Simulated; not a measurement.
# What r²SCAN and CCSD(T) cost for C6H7O2P

C6H7O2P (SMILES CC(=O)c1occ(C)p1) has 16 atoms, and is taken here as neutral and with spin multiplicity 1. A run at the CCSD(T)/def2-SVP level (165 basis functions) needed 85 s, on 4 threads of an Arm Neoverse V1. Every run below took under five minutes.

Neighbour distances: C–P 1.72 to 1.79 Å, C–O 1.21 to 1.35 Å, C–C 1.36 to 1.51 Å, C–H 1.09 to 1.10 Å. Single points, run with an electronic-structure code. Each run used 4 threads of an Arm Neoverse V1.

| Method | Basis | Energy (hartree) | Correlation energy (hartree) | Wall time | Notes |
| --- | --- | --- | --- | --- | --- |
| MP2 | def2-TZVPP (388 functions) | −723.45154 | −1.57885 | 19 s | 13 frozen orbitals |
| CCSD(T) | def2-SVP (165 functions) | −722.70461 | −1.38558 | 85 s | 13 frozen orbitals |

No cost ratio is given, since the runs differ in settings.

Another geometry was used too. Neighbour distances: C–P 1.73 to 1.78 Å, C–O 1.21 to 1.35 Å, C–C 1.36 to 1.51 Å, C–H 1.08 to 1.09 Å. Single point, computed with an electronic-structure code. Settings: def2-SVP (165 functions); no search from other starts. r²SCAN-D4 took 3.3 s on 4 threads of an Arm Neoverse V1. Result: energy −724.01116 hartree.

The CCSD(T)/def2-SVP run was launched with `dft run input.yaml --threads 4 --pin off --max-ram 7830MiB --events-out events.jsonl --progress --plain --runs-dir runs`.

Times are wall-clock times, each measured once on a host shared with other jobs, which makes it rough. The program was a development build of December 2026, and later builds may differ in speed. Unless noted, its times include a search for a lower state from other starts. Results belong to these settings; their convergence is not shown here.
